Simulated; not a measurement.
# What PBE and r²SCAN cost for CoAu4

The system is a crystal of composition CoAu4. A relaxation of cell and atoms at the r²SCAN level (5 atoms, 11×11×11 k mesh) finished in 8.6 min, on 2 threads of an Intel Xeon 6975P-C (Granite Rapids).

Starting cell: 5 atoms, space group R-3m, edges of 11.786 Å, angles of 14.2°, 17.06 Å³ per atom. Relaxations of cell and atoms, run with an electronic-structure code. Settings: an 11×11×11 k mesh; spin-polarised. Hardware for each run: 2 threads of an Intel Xeon 6975P-C (Granite Rapids).

| Method | Basis | Relaxed volume (Å³/atom) | Gap (eV) | Net moment (μB) | Wall time |
| --- | --- | --- | --- | --- | --- |
| LDA | PAW, 420 eV | 15.46 | none | 1.69 | 2.6 min |
| PBE | PAW, 420 eV | 16.79 | none | 1.79 | 2.6 min |
| r²SCAN | PAW, 500 eV | 16.51 | none | 1.98 | 8.6 min |

No ratio to PBE is drawn for r²SCAN, since the runs differ in settings.

The r²SCAN run was launched with `dft run input.yaml --threads 2 --pin off --max-ram 5632MiB --backend cpu --events-out ev --progress --plain --runs-dir out`.

Times are wall-clock times, each measured once on a host shared with other jobs, which makes it rough. The times of the program are those of a development build of December 2026. With spin, its times can include a search for a lower state. Some runs may not have reached the lowest state. The results hold for the settings shown, and need not be converged.
